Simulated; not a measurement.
# How long does HSE06 take for BeGa31N32?

The system is a supercell of composition BeGa31N32 with a charge of +1 per cell. A run at the HSE06 level (64 atoms, 1×1×1 shifted k mesh) finished in 45 s, on one NVIDIA GB300 GPU and 8 threads of an Arm Neoverse V2.

Cell: 64 atoms, edges of 8.996 Å, angles of 90°, 11.38 Å³ per atom. Single point with forces, populations and analysis of states, computed with an electronic-structure code. Settings: plane waves to 420 eV with PAW; a 1×1×1 shifted k mesh; spin-polarised; symmetry off. HSE06 took 45 s on one NVIDIA GB300 GPU and 8 threads of an Arm Neoverse V2. Result: gap 0.47 eV, largest force 0.130 eV/Å, net moment 2.00 μB.

At one k point in this cell, the results of HSE06 may be off.

Starting cell: 64 atoms, edges of 8.996 Å, angles of 90°, 11.38 Å³ per atom. Its atoms' positions may differ from those above. Relaxation of the atoms, run with an electronic-structure code. Further output: populations. Settings: plane waves to 420 eV with PAW; a 1×1×1 shifted k mesh; spin-polarised; symmetry off. PBEsol took 7.5 s on one NVIDIA GB300 GPU and 8 threads of an Arm Neoverse V2. Result: gap 0.11 eV, net moment 1.98 μB.

The HSE06 run was launched with `dft run in.yaml --threads 8 --pin off --max-ram 118750MiB --runs-dir r --events-out ev --progress --plain --backend cuda --devices 0,`.

Times are wall-clock times, each measured once on a host shared with other jobs, which makes it rough. Other jobs may have used the GPU too. The program was a development build of December 2026, and later builds may differ in speed. With spin, its times can include a search for a lower state. Gaps lie between the cell's highest filled and lowest empty level on the k mesh. The 1×1×1 mesh is coarse, and a denser one would cost more. The results hold for the settings shown, and need not be converged.
